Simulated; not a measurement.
# The cost of calculations on SnSi

The system is a crystal of composition SnSi. A relaxation of cell and atoms at the r²SCAN level (8 atoms, 8×6×8 k mesh) needed 9.1 min, on 2 threads of a virtual AMD Turin (Zen 5).

Starting cell: 8 atoms, space group Cmmm, edges of 4.147, 7.966 and 5.229 Å, angles of 90°, 21.59 Å³ per atom. Relaxation of cell and atoms, computed with an electronic-structure code. Settings: plane waves to 500 eV with PAW; an 8×6×8 k mesh; no spin polarisation. r²SCAN took 9.1 min on 2 threads of a virtual AMD Turin (Zen 5). Result: relaxed volume 21.26 Å³/atom, no gap.

Starting cell: 8 atoms, space group Cmmm, edges of 4.073, 8.230 and 5.002 Å, angles of 90°, 20.96 Å³ per atom. Relaxation of cell and atoms, computed with an electronic-structure code. Settings: plane waves to 420 eV with PAW; a 10×6×8 k mesh; no spin polarisation. PBEsol took 4.9 min on 2 threads of an Arm Neoverse V1. Result: relaxed volume 20.72 Å³/atom, no gap.

The r²SCAN run was launched with `dft run input.yaml --threads 2 --pin off --max-ram 5120MiB --backend cpu --events-out ev --progress --plain --runs-dir out`.

Each time is the wall time of a single run on a host shared with other jobs, which makes it rough. The times of the program are those of a development build of December 2026. The results hold for the settings shown, and need not be converged.
